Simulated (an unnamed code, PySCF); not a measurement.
# Timings for CH4FNOSi: CCSD(T) and more

CH4FNOSi (SMILES NC(=O)[SiH2]F) has 9 atoms, and is taken here as neutral and with spin multiplicity 1. A run at the CCSD(T)/def2-TZVPP level (222 basis functions) finished in 3.6 min in the unnamed code, on 2 threads of an Arm Neoverse V1.

Neighbour distances include: Si–F 1.61 Å, Si–C 1.90 Å, C–O 1.22 Å, C–N 1.35 Å. Single points, computed with the unnamed code. Hardware for each run: 2 threads of an Arm Neoverse V1.

| Method | Basis | Energy (hartree) | Correlation energy (hartree) | HOMO–LUMO gap (eV) | Dipole (D) | Wall time | Notes |
| --- | --- | --- | --- | --- | --- | --- | --- |
| LDA | def2-TZVPP (222 functions) | −556.88727 | – | 4.33 | – | 1.9 s |  |
| revPBE-D4 | def2-TZVPP (222 functions) | −559.89827 | – | 4.40 | – | 3.3 s |  |
| B97M-V | def2-TZVPP (222 functions) | −559.88111 | – | 5.00 | – | 14 s |  |
| r²SCAN-D4 | def2-TZVPP (222 functions) | −559.87160 | – | 4.84 | 2.59 | 8.0 s | also forces |
| HSE06-D4 | def2-TZVPP (222 functions) | −559.60291 | – | 6.12 | – | 5.0 s |  |
| PBE0-D4 | def2-TZVPP (222 functions) | −559.62204 | – | 6.91 | – | 4.7 s |  |
| ωB97X-V | def2-TZVPP (222 functions) | −559.89008 | – | 11.64 | – | 13 s |  |
| B2PLYP | def2-TZVPP (222 functions) | −559.73120 | – | – | – | 8.5 s | 9 frozen orbitals |
| MP2 | def2-QZVPP (418 functions) | −559.15088 | −1.04276 | – | – | 32 s | 9 frozen orbitals |
| RPA@PBE | def2-TZVPP (222 functions) | −559.53800 | −1.52055 | – | – | 10 s | 9 frozen orbitals |
| CCSD(T) | def2-TZVPP (222 functions) | −559.11033 | −1.02407 | – | – | 3.6 min | 9 frozen orbitals |

At the same numerical settings on the same kind of machine, B2PLYP/def2-TZVPP took about 4.5 times as long as LDA/def2-TZVPP, RPA@PBE/def2-TZVPP about 5.2 times and CCSD(T)/def2-TZVPP about 110 times. No ratio to LDA/def2-TZVPP is drawn for r²SCAN-D4/def2-TZVPP or MP2/def2-QZVPP, since the runs differ in settings.

Another geometry was used too. Neighbour distances include: Si–F 1.64 Å, Si–C 1.91 Å, C–O 1.22 Å, C–N 1.35 Å. NMR calculations, computed with PySCF 2.14.0 (with in-house routines). Settings: density fitting. Each one ran with 1 thread of an Arm Neoverse V1.

| Method | Basis | Mean C shielding (ppm) | Mean H shielding (ppm) | HOMO–LUMO gap (eV) | Notes |
| --- | --- | --- | --- | --- | --- |
| PBE | pcSseg-2 (243 functions) | −1.4 | 25.83 | 4.41 |  |
| PBE0 | pcSseg-1 (112 functions) | 1.6 | 25.70 | 7.21 | continuum solvent, water; also field gradients |

The CCSD(T)/def2-TZVPP run was launched with `dft run in.yaml --threads 2 --pin off --events-out ev --progress --plain --max-ram 4352MiB`.

Each time is the wall time of a single run on a host shared with other jobs, which makes it rough. The times of the unnamed code are those of a development build of December 2026. Unless noted, its times include a search for a lower state from other starts. The results hold for the settings shown, and need not be converged.
